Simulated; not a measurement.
# Timings for Be4Te4: BLYP, RPA@PBE and more

Be4Te4 has 8 atoms, and is taken here with a charge of +1 and with spin multiplicity 2. A run at the RPA@PBE/def2-TZVP level (276 basis functions) finished in 40 s, on 4 threads of an Arm Neoverse V2, building on an earlier run. Every run below took under a minute.

Neighbour distances: Be–Te 2.25 to 2.48 Å, Be–Be 2.36 to 2.38 Å. Single points, computed with an electronic-structure code. Settings: def2-TZVP (276 functions); unrestricted; no search from other starts; core potential; started from an earlier run. Hardware for each run: 4 threads of an Arm Neoverse V2.

| Method | Energy (hartree) | Correlation energy (hartree) | Wall time | Notes |
| --- | --- | --- | --- | --- |
| BLYP-D4 | −1130.90946 | – | 14 s |  |
| revPBE-D4 | −1131.33144 | – | 12 s |  |
| r²SCAN-D4 | −1131.51492 | – | 26 s |  |
| BHLYP-D4 | −1130.88716 | – | 44 s |  |
| PBE0-D4 | −1131.08697 | – | 25 s |  |
| MP2 | −1128.69325 | −2.09853 | 32 s | 16 frozen orbitals |
| RPA@PBE | −1129.30486 | −2.79524 | 40 s | 16 frozen orbitals |

No ratio to BLYP-D4 is drawn for the higher levels, because of a start from an earlier run.

The RPA@PBE run was launched with `dft run in.yaml --threads 4 --pin off --events-out ev --progress --plain --max-ram 4787MiB`.

Times are wall-clock times, each measured once on a shared host, where other jobs can slow it. The times of the program are those of a development build of December 2026. The results hold for the settings shown, and need not be converged.
